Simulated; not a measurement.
# How long does HSE06 take for Mo19Te35?

The system is a supercell of composition Mo19Te35 with a charge of −1 per cell. A run at the HSE06 level (54 atoms, 1×1×1 shifted k mesh) took 3.0 min, on one NVIDIA H100 GPU and 2 threads of an AMD EPYC 7R13 (Zen 3), building on an earlier run.

Cell: 54 atoms, edges of 10.419, 10.419 and 13.773 Å, angles of 90°, 90° and 120°, 23.98 Å³ per atom. Single points with forces, computed with an electronic-structure code. Settings: spin-polarised; total moment held. Each run used one NVIDIA H100 GPU and 2 threads of an AMD EPYC 7R13 (Zen 3).

| Method | Basis | k mesh | Gap (eV) | Largest force (eV/Å) | Net moment (μB) | Wall time | Notes |
| --- | --- | --- | --- | --- | --- | --- | --- |
| PBE | PAW (an earlier set), 420 eV | 2×2×2 shifted | none | 0.191 | 1.00 | 68 s | started from an earlier run; also populations, field gradients and analysis of states |
| r²SCAN | PAW (an earlier set), 500 eV | 1×1×1 shifted | 0.09 | 0.409 | 1.00 | 31 s |  |
| HSE06 | PAW (an earlier set), 420 eV | 1×1×1 shifted | – | 0.714 | – | 3.0 min | started from an earlier run; also populations, field gradients and analysis of states |

No ratio to PBE is drawn for r²SCAN or HSE06, since the runs differ in settings. At one k point in this cell, the results of HSE06 may be off.

Times are wall-clock times, each measured once on a shared host, where other jobs can slow it. Other jobs may have used the GPU too. The times of the program are those of a development build of December 2026. With spin, its times can include a search for a lower state. Gaps lie between the cell's highest filled and lowest empty level on the k mesh. Results belong to these settings; their convergence is not shown here.
